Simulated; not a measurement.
# What PBE and RPA@PBE cost for Au3Br2

Au3Br2 has 5 atoms, and is taken here as neutral and with spin multiplicity 2. A run at the RPA@PBE/def2-TZVP level (216 basis functions) took 21 s, on 4 threads of an Arm Neoverse V2, building on an earlier run. Every run below took under a minute.

Neighbour distances: Au–Au 2.60 to 2.66 Å, Au–Br 2.39 Å. Single points, run with an electronic-structure code. Settings: def2-TZVP (216 functions); unrestricted; no search from other starts; core potential; started from an earlier run. Hardware for each run: 4 threads of an Arm Neoverse V2.

| Method | Energy (hartree) | Correlation energy (hartree) | Dipole (D) | Wall time | Notes |
| --- | --- | --- | --- | --- | --- |
| PBE-D4 | −5555.02282 | – | 3.58 | 9.0 s | also forces |
| revPBE-D4 | −5555.48527 | – | – | 9.0 s |  |
| B97M-V | −5554.68237 | – | – | 34 s |  |
| r²SCAN-D4 | −5555.80838 | – | – | 20 s |  |
| PBE0-D4 | −5555.03908 | – | – | 17 s |  |
| PBE-QIDH | −5553.83939 | – | – | 36 s | 18 frozen orbitals |
| MP2 | −5551.15207 | −1.87348 | – | 24 s | 18 frozen orbitals |
| RPA@PBE | −5551.65821 | −2.49245 | – | 21 s | 18 frozen orbitals |

No ratio to PBE-D4 is drawn for the higher levels, since the runs differ in settings.

The RPA@PBE run was launched with `dft run in.yaml --threads 4 --pin off --events-out ev --progress --plain --max-ram 4787MiB`.

Times are wall-clock times, each measured once on a shared host, where other jobs can slow it. The program was a development build of December 2026, and later builds may differ in speed. The results hold for the settings shown, and need not be converged.
